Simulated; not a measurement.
# CHInOSi: results and run times by method

CHInOSi has 5 atoms, and is taken here as neutral and with spin multiplicity 1. A run at the r²SCAN-D4/def2-SVP level (77 basis functions) needed 1.9 s, on 1 thread of an Intel Xeon 6975P-C (Granite Rapids). Every run below took under ten seconds.

Neighbour distances include: In–O 2.25 Å, In–C 2.30 Å, Si–O 1.66 Å, Si–C 1.85 Å. Single points, computed with an electronic-structure code. Hardware for each run: 1 thread of an Intel Xeon 6975P-C (Granite Rapids).

| Method | Basis | Energy (hartree) | HOMO–LUMO gap (eV) | Wall time | Notes |
| --- | --- | --- | --- | --- | --- |
| r²SCAN-D4 | def2-SVP (77 functions) | −593.29539 | 2.34 | 1.9 s | no search from other starts; core potential |
| HF | STO-3G (47 functions) | −6080.20167 | – | 0.50 s |  |

No ratio is drawn from the two times, since the runs differ in settings.

The r²SCAN-D4/def2-SVP run was launched with `dft run input.yaml --threads 1 --pin off --max-ram 2610MiB --events-out events.jsonl --progress --plain --runs-dir runs`.

Each time is the wall time of a single run on a host shared with other jobs, which makes it rough. The program was a development build of December 2026, and later builds may differ in speed. Unless noted, its times include a search for a lower state from other starts. Results belong to these settings; their convergence is not shown here.
